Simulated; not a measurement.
Ga16Sb15As: results and run times by method

The system is a periodic cell of composition Ga16Sb15As. A run at the HSE06 level (64 atoms, 1×1×1 k mesh) finished in 44 s, on one NVIDIA GB200 GPU and 8 threads of an Arm Neoverse V2. Every run below took under a minute.

Cell: 64 atoms, edges of 12.164 Å, angles of 90°, 28.12 Å³ per atom. Single point with forces, populations and analysis of states, computed with an electronic-structure code. Settings: plane waves to 420 eV with PAW; a 1×1×1 k mesh; no spin polarisation. HSE06 took 44 s on one NVIDIA GB200 GPU and 8 threads of an Arm Neoverse V2. Result: gap 0.78 eV, largest force 0.060 eV/Å.

Starting cell: 64 atoms, edges of 12.172 Å, angles of 90°, 28.18 Å³ per atom. Relaxation of the atoms and part of the cell, computed with an electronic-structure code. Further output: populations. Settings: plane waves to 420 eV with PAW; a 1×1×1 shifted k mesh; no spin polarisation; symmetry off. PBEsol took 5.8 s on one NVIDIA GB200 GPU and 8 threads of an Arm Neoverse V2. Result: relaxed volume 28.12 Å³/atom, gap 0.68 eV.

The HSE06 run was launched with:
    dft run in.yaml --threads 8 --pin off --max-ram 118750MiB --runs-dir r --events-out ev --progress --plain --backend cuda --devices 0, --max-vram 170GiB

Times are wall-clock times, each measured once on a host shared with other jobs, which makes it rough. Other jobs may have used the GPU too. The program was a development build of December 2026, and later builds may differ in speed. Gaps are read on the k mesh, which can miss the band edges. The results hold for the settings shown, and need not be converged.
